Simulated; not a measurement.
# The cost of calculations on TmTe

The system is a crystal of composition TmTe. A run at the r²SCAN+U level (2 atoms, 5×5×5 k mesh) finished in 3.8 s, on 2 threads of an Intel Xeon Platinum 8375C (Ice Lake). Every run below took under ten seconds.

Cell: 2 atoms, space group Fm-3m, edges of 4.482 Å, angles of 60°, 31.82 Å³ per atom. Single points with forces and stress, run with an electronic-structure code. Settings: no spin polarisation.

| Method | Basis | k mesh | Gap (eV) | Pressure (GPa) | Wall time | Hardware | Notes |
| --- | --- | --- | --- | --- | --- | --- | --- |
| LDA+U | PAW, 420 eV | 5×5×5 | none | −3.7 | 3.3 s | 2 threads, Intel Xeon Platinum 8259CL (Cascade Lake) | U = 4 eV on Tm; also populations |
| PBE | PAW (another set), 690 eV | 6×6×6 | none | −6.2 | 2.4 s | 1 thread, Arm Neoverse V2 |  |
| r²SCAN+U | PAW, 500 eV | 5×5×5 | none | −0.2 | 3.8 s | 2 threads, Intel Xeon Platinum 8375C (Ice Lake) | U = 3 eV on Tm; also populations |

No ratio to PBE is drawn for r²SCAN+U, since the runs differ in hardware and settings.

The r²SCAN+U run was launched with `dft run input.yaml --threads 2 --pin off --max-ram 3072MiB --backend cpu --events-out ev --progress --plain --runs-dir out`.

Each time is the wall time of a single run on a host shared with other jobs, which makes it rough. The times of the program are those of a development build of December 2026. Results belong to these settings; their convergence is not shown here.
